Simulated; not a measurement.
# Timings for CB8: PBE and PBE0

CB8 has 9 atoms, and is taken here with a charge of −1 and with spin multiplicity 2. A run at the PBE0-D4/def2-TZVPD level (333 basis functions) took 7.0 s, on one NVIDIA H100 GPU and 2 threads of an AMD EPYC 7R13 (Zen 3), building on an earlier run.

Neighbour distances: B–C 1.41 to 1.64 Å, B–B 1.55 to 2.04 Å. Single points, run with an electronic-structure code. Settings: def2-TZVPD (333 functions); unrestricted; no search from other starts; started from an earlier run. Hardware for each run: one NVIDIA H100 GPU and 2 threads of an AMD EPYC 7R13 (Zen 3).

| Method | Energy (hartree) | Wall time |
| --- | --- | --- |
| PBE-D4 | −236.49310 | 8.0 s |
| PBE0-D4 | −236.51666 | 7.0 s |

No cost ratio is given, because of a start from an earlier run.

The PBE0-D4 run was launched with `dft run in.yaml --threads 2 --pin off --events-out ev --progress --plain --max-ram 32768MiB --backend cuda --devices 0, --max-vram 18GiB`.

Times are wall-clock times, each measured once on a host shared with other jobs, which makes it rough. Other jobs may have used the GPU too. The times of the program are those of a development build of December 2026. Results belong to these settings; their convergence is not shown here.
